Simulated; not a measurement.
# How long does r²SCAN take for CH6NO3V?

CH6NO3V has 12 atoms, and is taken here as neutral and with spin multiplicity 1. A run at the r²SCAN-D4/def2-SVP level (131 basis functions) needed 4.2 s, on 2 threads of an Arm Neoverse V1. Every run below took under ten seconds.

Neighbour distances include: V–O 1.66 to 1.70 Å, V–N 1.59 Å, C–N 1.40 Å, V–H 2.27 Å. Single points, computed with an electronic-structure code. Each run used 2 threads of an Arm Neoverse V1.
- r²SCAN-D4 (def2-SVP, 131 functions; no search from other starts): 4.2 s; energy −1265.71665 hartree, HOMO–LUMO gap 4.43 eV
- HF (STO-3G, 49 functions): 0.52 s; energy −1249.49712 hartree

No cost ratio is given, since the runs differ in settings.

The r²SCAN-D4/def2-SVP run was launched with `dft run input.yaml --threads 2 --pin off --max-ram 6090MiB --events-out events.jsonl --progress --plain --runs-dir runs`.

Each time is the wall time of a single run on a shared host, where other jobs can slow it. The program was a development build of December 2026, and later builds may differ in speed. Unless noted, its times include a search for a lower state from other starts. Results belong to these settings; their convergence is not shown here.
